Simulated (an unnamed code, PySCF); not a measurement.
# CH11FSi4: results and run times by method

CH11FSi4 (SMILES F[SiH2][SiH2]C([SiH3])[SiH3]) has 17 atoms, and is taken here as neutral and with spin multiplicity 1. A run at the CCSD(T)/def2-SVP level (155 basis functions) took 23 s in the unnamed code, on 4 threads of an Arm Neoverse V2.

Neighbour distances include: Si–Si 2.35 Å, Si–F 1.64 Å, Si–C 1.89 to 1.90 Å, Si–H 1.49 to 1.50 Å. Single points, run with the unnamed code. Each run used 4 threads of an Arm Neoverse V2.
- MP2 (def2-TZVPP, 384 functions; 22 frozen orbitals): 11 s; energy −1300.54392 hartree, correlation energy −0.93301 hartree
- CCSD(T) (def2-SVP, 155 functions; 22 frozen orbitals): 23 s; energy −1299.86945 hartree, correlation energy −0.84570 hartree

No cost ratio is given, since the runs differ in settings.

Another geometry was used too. Neighbour distances include: Si–Si 2.30 Å, Si–F 1.62 Å, Si–C 1.90 to 1.91 Å, Si–H 1.46 to 1.48 Å. NMR calculation with field gradients and fields on a grid, computed with PySCF 2.14.0 (with in-house routines). Settings: pcSseg-1 (185 functions); density fitting; PBE0. Result: mean C shielding 208.5 ppm, mean H shielding 27.67 ppm, HOMO–LUMO gap 7.72 eV.

Neighbour distances include: Si–Si 2.30 Å, Si–F 1.62 Å, Si–C 1.90 to 1.91 Å, Si–H 1.46 to 1.48 Å. Single point, computed with the unnamed code. Settings: def2-SVP (155 functions); no search from other starts. r²SCAN-D4 took 2.2 s on 4 threads of an Arm Neoverse V2. Result: energy −1301.93070 hartree.

The CCSD(T)/def2-SVP run was launched with `dft run input.yaml --threads 4 --pin off --max-ram 7830MiB --events-out events.jsonl --progress --plain --runs-dir runs`.

Times are wall-clock times, each measured once on a shared host, where other jobs can slow it. The times of the unnamed code are those of a development build of December 2026. Unless noted, its times include a search for a lower state from other starts. The results hold for the settings shown, and need not be converged.
